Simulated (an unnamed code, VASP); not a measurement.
# What r²SCAN cost for CaZn2S3

The system is a crystal of composition CaZn2S3. A relaxation of cell and atoms at the r²SCAN+rVV10 level (6 atoms, 12×12×2 k mesh) needed 66 min in VASP, with 1 MPI rank on an Intel Xeon.

Starting cell: 6 atoms, space group P3m1, edges of 3.925, 3.925 and 10.043 Å, angles of 90°, 90° and 120°, 22.33 Å³ per atom. Relaxation of cell and atoms, run with VASP 6.6.1. Settings: plane waves to 550 eV with PAW (Ca_sv, S, Zn); a 12×12×2 k mesh; no spin polarisation. r²SCAN+rVV10 took 66 min with 1 MPI rank on an Intel Xeon. Result: relaxed volume 22.64 Å³/atom, gap 2.41 eV.

The time of r²SCAN+rVV10 includes a first relaxation with PBE, which took 12 min.

Starting cell: 6 atoms, space group P3m1, edges of 4.102, 4.102 and 9.969 Å, angles of 90°, 90° and 120°, 24.22 Å³ per atom. Relaxation of cell and atoms, run with the unnamed code. Further output: fields on a grid. Settings: plane waves to 420 eV with PAW; a 6×6×2 k mesh; no spin polarisation. PBEsol result: relaxed volume 22.33 Å³/atom, gap 1.91 eV.

Each step of the r²SCAN+rVV10 run was launched with `mpirun -np 1 vasp_std > vasp.out`.

Each time is the wall time of a single run on a shared host, where other jobs can slow it. Gaps are read on the k mesh, which can miss the band edges. The results hold for the settings shown, and need not be converged.
